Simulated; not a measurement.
CuGa63O96 at 3 levels of theory: results, times and hardware

The system is a supercell of composition CuGa63O96 with a charge of −1 per cell. A run at the HSE06 level (160 atoms, 1×1×1 k mesh) took 2.8 min, on one NVIDIA H100 GPU and 4 threads of an AMD EPYC 7R13 (Zen 3), building on an earlier run. Every run below took under five minutes.

Cell: 160 atoms, edges of 12.456, 12.333 and 11.754 Å, angles of 90°, 103.7° and 90°, 10.96 Å³ per atom. Single points with forces, computed with an electronic-structure code. Settings: spin-polarised; total moment held. Each one ran with one NVIDIA H100 GPU and 4 threads of an AMD EPYC 7R13 (Zen 3).

Method  Basis                         k mesh         Gap (eV)  Largest force (eV/Å)  Net moment (μB)  Wall time  Notes
PBE     PAW (an earlier set), 420 eV  2×2×2 shifted  0.32      0.048                 1.00             80 s       started from an earlier run; also populations, field gradients and analysis of states
r²SCAN  PAW (an earlier set), 500 eV  1×1×1          0.86      0.321                 1.00             11 s
HSE06   PAW (an earlier set), 420 eV  1×1×1          2.75      0.404                 1.00             2.8 min    started from an earlier run; also populations, field gradients and analysis of states

No ratio to PBE is drawn for r²SCAN or HSE06, since the runs differ in settings.

Each time is the wall time of a single run on a shared host, where other jobs can slow it. Other jobs may have used the GPU too. The program was a development build of December 2026, and later builds may differ in speed. With spin, its times can include a search for a lower state. Gaps lie between the cell's highest filled and lowest empty level on the k mesh. Results belong to these settings; their convergence is not shown here.
